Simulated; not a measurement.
# What PBE and PBE0 cost for TaSi7

TaSi7 has 8 atoms, and is taken here with a charge of +1 and with spin multiplicity 1. A run at the PBE0-D4/def2-TZVP level (299 basis functions) needed 19 s, on 4 threads of an Arm Neoverse V1. Every run below took under a minute.

Neighbour distances: Ta–Si 2.46 to 2.78 Å, Si–Si 2.28 to 2.65 Å. Single points, computed with an electronic-structure code. Settings: def2-TZVP (299 functions); no search from other starts; core potential. Hardware for each run: 4 threads of an Arm Neoverse V1.

| Method | Energy (hartree) | HOMO–LUMO gap (eV) | Wall time | Notes |
| --- | --- | --- | --- | --- |
| PBE-D4 | −2082.28111 | 0.60 | 7.0 s | started from an earlier run |
| r²SCAN-D4 | −2083.06008 | 0.80 | 21 s | started from an earlier run |
| PBE0-D4 | −2082.36811 | 1.85 | 19 s |  |

No ratio to PBE-D4 is drawn for r²SCAN-D4 or PBE0-D4, because of different settings or a start from an earlier run.

The PBE0-D4 run was launched with `dft run in.yaml --threads 4 --pin off --events-out ev --progress --plain --max-ram 6963MiB`.

Each time is the wall time of a single run on a shared host, where other jobs can slow it. The program was a development build of December 2026, and later builds may differ in speed. The results hold for the settings shown, and need not be converged.
